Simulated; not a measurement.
How long does r²SCAN take for CH2GeTeZn?

CH2GeTeZn has 6 atoms, and is taken here as neutral and with spin multiplicity 1. A run at the r²SCAN-D4/def2-SVP level (113 basis functions) finished in 5.1 s, on 2 threads of an Intel Xeon at 2.5 GHz (Skylake/Cascade Lake).

Neighbour distances include: Ge–Te 2.63 Å, C–Te 2.08 Å, Ge–C 2.03 Å, Zn–C 2.06 Å. Single points, computed with an electronic-structure code. Each one ran with 2 threads of an Intel Xeon at 2.5 GHz (Skylake/Cascade Lake).

Method     Basis                     Energy (hartree)  Wall time  Notes
r²SCAN-D4  def2-SVP (113 functions)  −4163.16858       5.1 s      no search from other starts; core potential
HF         STO-3G (70 functions)     −10394.65681      16 s

No cost ratio is given, since the runs differ in settings.

The r²SCAN-D4/def2-SVP run was launched with:
    dft run input.yaml --threads 2 --pin off --max-ram 4350MiB --events-out events.jsonl --progress --plain --runs-dir runs

Each time is the wall time of a single run on a host shared with other jobs, which makes it rough. The times of the program are those of a development build of December 2026. Unless noted, its times include a search for a lower state from other starts. The results hold for the settings shown, and need not be converged.
